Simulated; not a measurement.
# What r²SCAN and CCSD(T) cost for C2H2BNa

C2H2BNa (SMILES [Na][C]1=CB1) has 6 atoms, and is taken here as neutral and with spin multiplicity 1. A run at the CCSD(T)/def2-TZVPP level (153 basis functions) finished in 52 s, on 1 thread of an Arm Neoverse V2.

Neighbour distances include: Na–C 2.27 Å, C–C 1.37 Å, B–C 1.45 to 1.51 Å, C–H 1.09 Å. Single points, run with an electronic-structure code. Each run used 1 thread of an Arm Neoverse V2.
- PBE0 (def2-TZVPD, 164 functions; also forces): 6.3 s; energy −264.27168 hartree, HOMO–LUMO gap 3.17 eV, dipole 8.02 D
- CCSD(T) (def2-TZVPP, 153 functions; 4 frozen orbitals): 52 s; energy −264.00973 hartree, correlation energy −0.62138 hartree

No cost ratio is given, since the runs differ in settings.

Another geometry was used too. Neighbour distances include: Na–C 2.24 Å, C–C 1.37 Å, B–C 1.47 to 1.52 Å, C–H 1.08 Å. Single point, computed with an electronic-structure code. Settings: def2-SVP (67 functions); no search from other starts. r²SCAN-D4 took 1.8 s on 1 thread of an Arm Neoverse V2. Result: energy −264.23672 hartree.

The CCSD(T)/def2-TZVPP run was launched with `dft run input.yaml --threads 1 --pin off --max-ram 2610MiB --events-out events.jsonl --progress --plain --runs-dir runs`.

Times are wall-clock times, each measured once on a host shared with other jobs, which makes it rough. The program was a development build of December 2026, and later builds may differ in speed. Unless noted, its times include a search for a lower state from other starts. Results belong to these settings; their convergence is not shown here.
